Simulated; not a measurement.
# Timings for PtO2: PBE, CCSD(T) and more

PtO2 has 3 atoms, and is taken here as neutral and with spin multiplicity 3, which need not be its ground state. A run at the CCSD(T)/def2-TZVPP level (118 basis functions) finished in 27 s, on 4 threads of an Arm Neoverse V1, building on an earlier run.

Neighbour distances: Pt–O 1.75 Å. Single points, run with an electronic-structure code. Settings: unrestricted; no search from other starts; core potential; started from an earlier run. Each run used 4 threads of an Arm Neoverse V1.

| Method | Basis | Energy (hartree) | Correlation energy (hartree) | Wall time | Notes |
| --- | --- | --- | --- | --- | --- |
| PBE-D4 | def2-TZVP (102 functions) | −269.65777 | – | 1.4 s |  |
| revPBE-D4 | def2-TZVP (102 functions) | −269.80809 | – | 1.5 s |  |
| B97M-V | def2-TZVP (102 functions) | −269.66906 | – | 12 s |  |
| r²SCAN-D4 | def2-TZVP (102 functions) | −269.72632 | – | 7.0 s |  |
| BHLYP-D4 | def2-TZVP (102 functions) | −269.46940 | – | 5.5 s |  |
| HSE06-D4 | def2-TZVP (102 functions) | −269.54497 | – | 6.5 s |  |
| LC-ωPBE | def2-TZVP (102 functions) | −269.62247 | – | 4.4 s |  |
| MP2 | def2-TZVP (102 functions) | −268.90675 | −0.84722 | 1.8 s | 2 frozen orbitals |
| RPA@PBE | def2-TZVP (102 functions) | −269.28691 | −1.36744 | 2.3 s | 2 frozen orbitals |
| CCSD(T) | def2-TZVPP (118 functions) | −269.12346 | −1.05741 | 27 s | 2 frozen orbitals |

No ratio to PBE-D4/def2-TZVP is drawn for the higher levels, because of different settings or a start from an earlier run. ⟨S²⟩ of the unrestricted determinant reaches 2.26, against 2.00 for a pure spin state. The T1 diagnostic reaches 0.071, so coupled cluster is less dependable here than usual.

The CCSD(T)/def2-TZVPP run was launched with `dft run in.yaml --threads 4 --pin off --events-out ev --progress --plain --max-ram 3916MiB`.

Each time is the wall time of a single run on a shared host, where other jobs can slow it. The program was a development build of December 2026, and later builds may differ in speed. The results hold for the settings shown, and need not be converged.
